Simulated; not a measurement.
# Ag31O16 at 2 levels of theory: results, times and hardware

The system is a supercell of composition Ag31O16 with a charge of −1 per cell. A run at the HSE06 level (47 atoms, 1×1×1 shifted k mesh) took 15 s, on one NVIDIA GB200 GPU and 8 threads of an Arm Neoverse V2. Every run below took under a minute.

Cell: 47 atoms, edges of 9.415 Å, angles of 90°, 17.76 Å³ per atom. Single point with forces, populations and analysis of states, run with an electronic-structure code. Settings: plane waves to 420 eV with PAW; a 1×1×1 shifted k mesh; no spin polarisation; symmetry off. HSE06 took 15 s on one NVIDIA GB200 GPU and 8 threads of an Arm Neoverse V2. Result: gap 2.01 eV, largest force 0.115 eV/Å.

Starting cell: 47 atoms, edges of 9.415 Å, angles of 90°, 17.76 Å³ per atom. Its atoms' positions may differ from those above. Relaxation of the atoms, computed with an electronic-structure code. Further output: populations. Settings: plane waves to 420 eV with PAW; a 1×1×1 shifted k mesh; no spin polarisation; symmetry off. PBEsol took 3.1 s on one NVIDIA GB200 GPU and 8 threads of an Arm Neoverse V2. Result: gap 0.79 eV.

The HSE06 run was launched with `dft run in.yaml --threads 8 --pin off --max-ram 118750MiB --runs-dir r --events-out ev --progress --plain --backend cuda --devices 0, --max-vram 170GiB`.

Times are wall-clock times, each measured once on a host shared with other jobs, which makes it rough. Other jobs may have used the GPU too. The times of the program are those of a development build of December 2026. Gaps lie between the cell's highest filled and lowest empty level on the k mesh. The results hold for the settings shown, and need not be converged.
